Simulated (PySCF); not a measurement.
# The cost of calculations on C4H12Si

C4H12Si (SMILES CCCC[SiH3]) has 17 atoms, and is taken here as neutral and with spin multiplicity 1. An NMR calculation at the B3LYP/pcSseg-1 level (152 basis functions) needed 13 s in PySCF, on 1 thread of an Arm Neoverse V1. Every run below took under a minute.

Neighbour distances: Si–C 1.88 Å, C–C 1.52 to 1.53 Å, Si–H 1.50 Å, C–H 1.10 to 1.11 Å. NMR calculations, computed with PySCF 2.14.0 (with in-house routines). Settings: pcSseg-1 (152 functions); density fitting. Each one ran with 1 thread of an Arm Neoverse V1.

| Method | Mean C shielding (ppm) | Mean H shielding (ppm) | HOMO–LUMO gap (eV) | Wall time | Notes |
| --- | --- | --- | --- | --- | --- |
| B3LYP | 158.3 | 29.65 | 8.94 | 13 s |  |
| PBE0 | 164.9 | 29.53 | 9.40 | 21 s | also field gradients and fields on a grid |

No cost ratio is given, since the runs differ in settings.

Times are wall-clock times, each measured once on a shared host, where other jobs can slow it. The results hold for the settings shown, and need not be converged.
